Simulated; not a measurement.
# Mn3B4: results and run times by method

The system is a crystal of composition Mn3B4. A run at the r²SCAN level (14 atoms, 5×10×10 k mesh) took 2.5 min, on 2 threads of an Arm Neoverse V2. Every run below took under five minutes.

Starting cell: 7 atoms, space group Immm, edges of 6.717 Å, angles of 154.6°, 154.5° and 36.3°, 8.00 Å³ per atom. Relaxation of cell and atoms, run with an electronic-structure code. Further output: populations. Settings: plane waves to 420 eV with PAW; a 14×14×14 k mesh; spin-polarised. PBE took 4.3 min on 1 thread of an Intel Xeon Gold 6455B (Sapphire Rapids). Result: relaxed volume 8.00 Å³/atom, no gap, net moment 5.36 μB.

Another cell: 14 atoms, space group Immm, edges of 13.540, 6.770 and 6.770 Å, angles of 154.7°, 154.1° and 36.5°, 8.24 Å³ per atom. Single point with forces, stress and fields on a grid, run with an electronic-structure code. Settings: plane waves to 500 eV with PAW (an earlier set); a 5×10×10 k mesh; no spin polarisation. r²SCAN took 2.5 min on 2 threads of an Arm Neoverse V2. Result: no gap, pressure −14.9 GPa, largest force 6.135 eV/Å.

The forces show that the atoms are well away from equilibrium.

The r²SCAN run was launched with `dft run input.yaml --threads 2 --pin off --max-ram 5632MiB --backend cpu --events-out ev --progress --plain --runs-dir out`.

Each time is the wall time of a single run on a shared host, where other jobs can slow it. The program was a development build of December 2026, and later builds may differ in speed. With spin, its times can include a search for a lower state. The results hold for the settings shown, and need not be converged.
